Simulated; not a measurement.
# What PBE and CCSD(T) cost for Si3NH8O2F

Si3NH8O2F has 15 atoms, and is taken here as neutral and with spin multiplicity 1. A run at the CCSD(T)/def2-TZVPP level (362 basis functions) needed 11 s, on one NVIDIA H100 GPU and 4 threads of an AMD EPYC 7R13 (Zen 3). Every run below took under a minute.

Neighbour distances include: Si–F 1.59 Å, Si–O 1.61 to 1.64 Å, Si–N 1.69 Å, Si–H 1.48 to 1.49 Å. The geometry need not be a minimum. Single points, run with an electronic-structure code. Hardware for each run: one NVIDIA H100 GPU and 4 threads of an AMD EPYC 7R13 (Zen 3).

| Method | Basis | Energy (hartree) | Correlation energy (hartree) | HOMO–LUMO gap (eV) | Wall time | Notes |
| --- | --- | --- | --- | --- | --- | --- |
| BLYP-D4 | def2-TZVPP (362 functions) | −1178.75830 | – | – | 2.5 s |  |
| PBE-D4 | def2-TZVPP (362 functions) | −1178.01730 | – | – | 2.5 s |  |
| B97M-V | def2-TZVPP (362 functions) | −1178.49023 | – | – | 3.8 s |  |
| r²SCAN-D4 | def2-TZVPP (362 functions) | −1178.58228 | – | – | 2.7 s |  |
| B3LYP-D4 | def2-TZVPP (362 functions) | −1178.89347 | – | – | 2.3 s |  |
| PBE0-D4 | def2-TZVPP (362 functions) | −1178.11654 | – | 7.95 | 3.1 s |  |
| ωB97M-V | def2-TZVPP (362 functions) | −1178.64759 | – | – | 4.5 s |  |
| PBE-QIDH | def2-TZVPP (362 functions) | −1177.82633 | – | – | 3.3 s | 19 frozen orbitals |
| MP2 | def2-QZVPP (678 functions) | −1177.01374 | −1.39344 | – | 4.7 s | 19 frozen orbitals |
| RPA@PBE | def2-TZVPP (362 functions) | −1177.57116 | −2.09298 | – | 3.3 s | 19 frozen orbitals |
| CCSD(T) | def2-TZVPP (362 functions) | −1176.95954 | −1.38395 | – | 11 s | 19 frozen orbitals |

No ratio to PBE-D4/def2-TZVPP is drawn for the higher levels, because of different settings or a GPU on a shared host.

The CCSD(T)/def2-TZVPP run was launched with `dft run in.yaml --threads 4 --pin off --events-out ev --progress --plain --max-ram 46080MiB --backend cuda --devices 0, --max-vram 37GiB`.

Each time is the wall time of a single run on a host shared with other jobs, which makes it rough. Other jobs may have used the GPU too. The program was a development build of December 2026, and later builds may differ in speed. Unless noted, its times include a search for a lower state from other starts. Results belong to these settings; their convergence is not shown here.
